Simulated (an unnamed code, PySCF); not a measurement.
# C3H9BS at 3 levels of theory: results, times and hardware

C3H9BS (SMILES C[BH-]1C[S+]1C) has 14 atoms, and is taken here as neutral and with spin multiplicity 1.

Neighbour distances include: C–S 1.82 to 1.84 Å, B–S 2.06 Å, B–C 1.56 to 1.60 Å, C–H 1.08 to 1.09 Å. Single points, run with the unnamed code. Each run used 2 threads of an Intel Xeon at 2.7 GHz.

| Method | Basis | Energy (hartree) | Wall time | Notes |
| --- | --- | --- | --- | --- |
| r²SCAN-D4 | def2-SVP (119 functions) | −542.42056 | 2.8 s | no search from other starts |
| HF | STO-3G (38 functions) | −535.02265 | 0.52 s |  |

No ratio is drawn from the two times, since the runs differ in settings.

Neighbour distances include: C–S 1.82 to 1.84 Å, B–S 2.06 Å, B–C 1.56 to 1.60 Å, C–H 1.08 to 1.09 Å. NMR calculation with field gradients, run with PySCF 2.14.0 (with in-house routines). Settings: pcSseg-1 (137 functions); density fitting; PBE0. Result: mean C shielding 167.0 ppm, mean H shielding 30.30 ppm, HOMO–LUMO gap 7.93 eV.

The r²SCAN-D4/def2-SVP run was launched with `dft run input.yaml --threads 2 --pin off --max-ram 4350MiB --events-out events.jsonl --progress --plain --runs-dir runs`.

Times are wall-clock times, each measured once on a shared host, where other jobs can slow it. The times of the unnamed code are those of a development build of December 2026. Unless noted, its times include a search for a lower state from other starts. The results hold for the settings shown, and need not be converged.
